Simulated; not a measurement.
# What HF and r²SCAN cost for MgAlSiH5O

MgAlSiH5O has 9 atoms, and is taken here as neutral and with spin multiplicity 1. A run at the r²SCAN-D4/def2-SVP level (93 basis functions) finished in 1.8 s, on 2 threads of an Arm Neoverse V2. Every run below took under ten seconds.

Neighbour distances include: Mg–Si 2.70 Å, Mg–Al 2.73 Å, Si–O 1.51 Å, Mg–O 2.01 Å. Single points, run with an electronic-structure code. Each run used 2 threads of an Arm Neoverse V2.
- r²SCAN-D4 (def2-SVP, 93 functions; no search from other starts): 1.8 s; energy −809.79498 hartree
- HF (STO-3G, 37 functions): 0.12 s; energy −798.41553 hartree

No ratio is drawn from the two times, since the runs differ in settings.

The r²SCAN-D4/def2-SVP run was launched with `dft run input.yaml --threads 2 --pin off --max-ram 4350MiB --events-out events.jsonl --progress --plain --runs-dir runs`.

Times are wall-clock times, each measured once on a host shared with other jobs, which makes it rough. The program was a development build of December 2026, and later builds may differ in speed. Unless noted, its times include a search for a lower state from other starts. Results belong to these settings; their convergence is not shown here.
